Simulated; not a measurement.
Timings for Si4H8F: HF and r²SCAN

Si4H8F (SMILES F[SiH+][SiH]([SiH3])[SiH3]) has 13 atoms, and is taken here with a charge of +1 and with spin multiplicity 1. A run at the r²SCAN-D4/def2-SVP level (126 basis functions) needed 2.9 s, on 2 threads of an Arm Neoverse V2. Every run below took under ten seconds.

Neighbour distances: Si–Si 2.33 to 2.41 Å, Si–F 1.60 Å, Si–H 1.46 to 1.49 Å. Single points, run with an electronic-structure code. Each run used 2 threads of an Arm Neoverse V2.

Method     Basis                     Energy (hartree)  HOMO–LUMO gap (eV)  Wall time  Notes
r²SCAN-D4  def2-SVP (126 functions)  −1261.75449       3.14                2.9 s      no search from other starts
HF         STO-3G (49 functions)     −1244.96301       –                   0.24 s

No ratio is drawn from the two times, since the runs differ in settings.

The r²SCAN-D4/def2-SVP run was launched with:
    dft run input.yaml --threads 2 --pin off --max-ram 4350MiB --events-out events.jsonl --progress --plain --runs-dir runs

Each time is the wall time of a single run on a host shared with other jobs, which makes it rough. The program was a development build of December 2026, and later builds may differ in speed. Unless noted, its times include a search for a lower state from other starts. The results hold for the settings shown, and need not be converged.
